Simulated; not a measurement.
The cost of calculations on C4H10FPSi

C4H10FPSi (SMILES FC1CC[SiH](P)C1) has 17 atoms, and is taken here as neutral and with spin multiplicity 1. A run at the CCSD(T)/def2-SVP level (156 basis functions) finished in 41 s, on 4 threads of an Arm Neoverse V1. Every run below took under a minute.

Neighbour distances include: Si–P 2.27 Å, Si–C 1.91 Å, C–F 1.40 Å, C–C 1.53 to 1.54 Å. Single points, computed with an electronic-structure code. Each run used 4 threads of an Arm Neoverse V1.

Method   Basis                       Energy (hartree)  Correlation energy (hartree)  Wall time  Notes
MP2      def2-TZVPP (379 functions)  −887.74857        −1.20859                      13 s       15 frozen orbitals
CCSD(T)  def2-SVP (156 functions)    −887.09790        −1.07405                      41 s       15 frozen orbitals

No ratio is drawn from the two times, since the runs differ in settings.

Another geometry was used too. Neighbour distances include: Si–P 2.25 Å, Si–C 1.91 to 1.92 Å, C–F 1.38 Å, C–C 1.52 to 1.53 Å. Single point, run with an electronic-structure code. Settings: def2-SVP (156 functions); no search from other starts. r²SCAN-D4 took 2.6 s on 4 threads of an Arm Neoverse V1. Result: energy −888.56522 hartree.

The CCSD(T)/def2-SVP run was launched with:
    dft run input.yaml --threads 4 --pin off --max-ram 7830MiB --events-out events.jsonl --progress --plain --runs-dir runs

Each time is the wall time of a single run on a host shared with other jobs, which makes it rough. The program was a development build of December 2026, and later builds may differ in speed. Unless noted, its times include a search for a lower state from other starts. The results hold for the settings shown, and need not be converged.
